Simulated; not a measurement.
# How long does CCSD(T) take for C4H7FGe?

C4H7FGe (SMILES [F][GeH]1[CH2]C=C[CH2]1) has 13 atoms, and is taken here as neutral and with spin multiplicity 1. A run at the CCSD(T)/def2-SVP level (137 basis functions) needed 22 s, on 4 threads of an Arm Neoverse V2.

Neighbour distances include: Ge–F 1.75 Å, Ge–C 1.96 Å, C–C 1.34 to 1.50 Å, Ge–H 1.54 Å. Single points, computed with an electronic-structure code. Hardware for each run: 4 threads of an Arm Neoverse V2.

| Method | Basis | Energy (hartree) | Correlation energy (hartree) | Wall time | Notes |
| --- | --- | --- | --- | --- | --- |
| MP2 | def2-TZVPP (301 functions) | −2331.64303 | −1.16235 | 6.3 s | 14 frozen orbitals |
| CCSD(T) | def2-SVP (137 functions) | −2330.94247 | −1.02569 | 22 s | 14 frozen orbitals |

No ratio is drawn from the two times, since the runs differ in settings.

Another geometry was used too. Neighbour distances include: Ge–F 1.77 Å, Ge–C 1.99 Å, C–C 1.32 to 1.50 Å, Ge–H 1.52 Å. Single point, run with an electronic-structure code. Settings: def2-SVP (137 functions); no search from other starts. r²SCAN-D4 took 1.7 s on 4 threads of an Arm Neoverse V2. Result: energy −2332.90624 hartree.

The CCSD(T)/def2-SVP run was launched with `dft run input.yaml --threads 4 --pin off --max-ram 7830MiB --events-out events.jsonl --progress --plain --runs-dir runs`.

Times are wall-clock times, each measured once on a host shared with other jobs, which makes it rough. The program was a development build of December 2026, and later builds may differ in speed. Unless noted, its times include a search for a lower state from other starts. The results hold for the settings shown, and need not be converged.
